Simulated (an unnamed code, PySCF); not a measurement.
# CH3S at 12 levels of theory: results, times and hardware

CH3S has 5 atoms, and is taken here with a charge of +1 and with spin multiplicity 1. A run at the CCSDT(Q)/cc-pVDZ level (47 basis functions) needed 8.5 s in the unnamed code, on 1 thread of an Intel Xeon at 2.6 GHz.

Neighbour distances: C–S 1.71 Å, S–H 1.34 Å, C–H 1.08 Å. Single points, computed with the unnamed code. Hardware for each run: 1 thread of an Intel Xeon at 2.6 GHz.

| Method | Basis | Energy (hartree) | Correlation energy (hartree) | Wall time | Notes |
| --- | --- | --- | --- | --- | --- |
| PBE | cc-pVDZ (47 functions) | −437.53307 | – | 0.81 s | unrestricted |
| r²SCAN | cc-pVDZ (47 functions) | −437.70481 | – | 1.9 s | unrestricted |
| HF | cc-pVDZ (47 functions) | −436.82950 | – | 0.69 s | unrestricted |
| B3LYP | cc-pVDZ (47 functions) | −437.77897 | – | 1.1 s | unrestricted |
| PBE0 | cc-pVDZ (47 functions) | −437.56856 | – | 1.3 s | unrestricted |
| ωB97M-V | cc-pVDZ (47 functions) | −437.70929 | – | 3.7 s | unrestricted |
| B2PLYP | cc-pVDZ (47 functions) | −437.57657 | – | 1.7 s | 6 frozen orbitals; unrestricted |
| MP2 | 6-31G* (40 functions) | −438.01561 | −0.23578 | 0.69 s | 6 frozen orbitals; unrestricted; scalar-relativistic |
| RPA@PBE | cc-pVDZ (47 functions) | −437.26818 | −0.45967 | 1.5 s | 6 frozen orbitals; unrestricted |
| SC-NEVPT2(2,3) | cc-pVDZ (47 functions) | −437.09531 | – | 0.87 s | frozen core |
| CCSD(T) | cc-pVDZ (47 functions) | −437.13465 | −0.30523 | 0.60 s | 6 frozen orbitals |
| CCSDT(Q) | cc-pVDZ (47 functions) | −437.13643 | −0.30700 | 8.5 s | 6 frozen orbitals |

No ratio to PBE/cc-pVDZ is drawn for the higher levels, because of different settings or searches for a lower state. CCSDT(Q)/cc-pVDZ lies 1.78 millihartree below CCSD(T)/cc-pVDZ.

Another geometry was used too. Neighbour distances: C–S 1.62 Å, S–H 1.36 Å, C–H 1.10 Å. Single points, run with PySCF 2.14.0 (with in-house routines).

| Method | Basis | Energy (hartree) | Correlation energy (hartree) | HOMO–LUMO gap (eV) | Notes |
| --- | --- | --- | --- | --- | --- |
| HF | ma-def2-TZVP (94 functions) | −436.86065 | – | 13.39 | density fitting |
| B3LYP | 6-31G (28 functions) | −437.70598 | – | 6.68 | density fitting |
| MP2 | ma-def2-TZVP (94 functions) | −437.17386 | −0.31316 | – | 6 frozen orbitals |
| CCSD(T) | ma-def2-TZVP (94 functions) | −437.22337 | −0.36267 | – | 6 frozen orbitals |

No ratio to HF/ma-def2-TZVP is drawn for B3LYP/6-31G, MP2/ma-def2-TZVP or CCSD(T)/ma-def2-TZVP, since the runs differ in hardware or settings. MP2/ma-def2-TZVP gives 86 % of the correlation energy of CCSD(T)/ma-def2-TZVP.

The CCSDT(Q)/cc-pVDZ run was launched with `dft run in.yaml --threads 1 --pin off --events-out ev --progress --plain --max-ram 2393MiB`.

Times are wall-clock times, each measured once on a host shared with other jobs, which makes it rough. The unnamed code was a development build of December 2026, and later builds may differ in speed. Unless noted, its times include a search for a lower state from other starts. The results hold for the settings shown, and need not be converged.
